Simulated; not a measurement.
# C6H4F2O: results and run times by method

C6H4F2O (SMILES C=c1ccc(=C(F)F)o1) has 13 atoms, and is taken here as neutral and with spin multiplicity 1. A run at the r²SCAN-D4/def2-SVP level (146 basis functions) finished in 1.9 s, on 4 threads of an Arm Neoverse V1. Every run below took under ten seconds.

Neighbour distances: C–F 1.33 Å, C–O 1.36 to 1.38 Å, C–C 1.33 to 1.45 Å, C–H 1.07 Å. Single points, computed with an electronic-structure code. Hardware for each run: 4 threads of an Arm Neoverse V1.

| Method | Basis | Energy (hartree) | Wall time | Notes |
| --- | --- | --- | --- | --- |
| r²SCAN-D4 | def2-SVP (146 functions) | −505.25182 | 1.9 s | no search from other starts |
| HF | STO-3G (49 functions) | −496.58947 | 0.20 s |  |

No ratio is drawn from the two times, since the runs differ in settings.

The r²SCAN-D4/def2-SVP run was launched with `dft run input.yaml --threads 4 --pin off --max-ram 7830MiB --events-out events.jsonl --progress --plain --runs-dir runs`.

Each time is the wall time of a single run on a shared host, where other jobs can slow it. The program was a development build of December 2026, and later builds may differ in speed. Unless noted, its times include a search for a lower state from other starts. The results hold for the settings shown, and need not be converged.
